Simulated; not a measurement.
# C4H7NS: results and run times by method

C4H7NS (SMILES N=C1CCC1S) has 13 atoms, and is taken here as neutral and with spin multiplicity 1. A run at the r²SCAN-D4/def2-SVP level (123 basis functions) finished in 3.0 s, on 2 threads of an Intel Xeon at 2.7 GHz.

Neighbour distances include: C–S 1.83 Å, C–N 1.25 Å, C–C 1.50 to 1.54 Å, S–H 1.33 Å. Single points, computed with an electronic-structure code. Hardware for each run: 2 threads of an Intel Xeon at 2.7 GHz.

| Method | Basis | Energy (hartree) | Wall time | Notes |
| --- | --- | --- | --- | --- |
| r²SCAN-D4 | def2-SVP (123 functions) | −609.10192 | 3.0 s | no search from other starts |
| HF | STO-3G (41 functions) | −600.55721 | 0.39 s |  |

No cost ratio is given, since the runs differ in settings.

The r²SCAN-D4/def2-SVP run was launched with `dft run input.yaml --threads 2 --pin off --max-ram 4350MiB --events-out events.jsonl --progress --plain --runs-dir runs`.

Times are wall-clock times, each measured once on a host shared with other jobs, which makes it rough. The times of the program are those of a development build of December 2026. Unless noted, its times include a search for a lower state from other starts. The results hold for the settings shown, and need not be converged.
